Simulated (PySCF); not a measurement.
# C7H6F2 at 2 levels of theory: results, times and hardware

C7H6F2 (SMILES CC12C=CC1(F)C=C2F) has 15 atoms, and is taken here as neutral and with spin multiplicity 1. An NMR calculation at the PBE0/pcSseg-1 level (183 basis functions) needed 33 s in PySCF, on 1 thread of an Arm Neoverse V1. Every run below took under a minute.

Neighbour distances: C–F 1.33 to 1.36 Å, C–C 1.33 to 1.57 Å, C–H 1.07 to 1.09 Å. NMR calculations with field gradients, run with PySCF 2.14.0 (with in-house routines). Settings: density fitting. Each run used 1 thread of an Arm Neoverse V1.

| Method | Basis | Mean C shielding (ppm) | Mean H shielding (ppm) | HOMO–LUMO gap (eV) | Wall time | Notes |
| --- | --- | --- | --- | --- | --- | --- |
| OPBE | MINI (51 functions) | 133.2 | 26.28 | 4.38 | 8.0 s | continuum solvent, acetone; also a triplet excitation |
| PBE0 | pcSseg-1 (183 functions) | 73.2 | 27.69 | 6.33 | 33 s | also fields on a grid |

No cost ratio is given, since the runs differ in settings.

Times are wall-clock times, each measured once on a shared host, where other jobs can slow it. The results hold for the settings shown, and need not be converged.
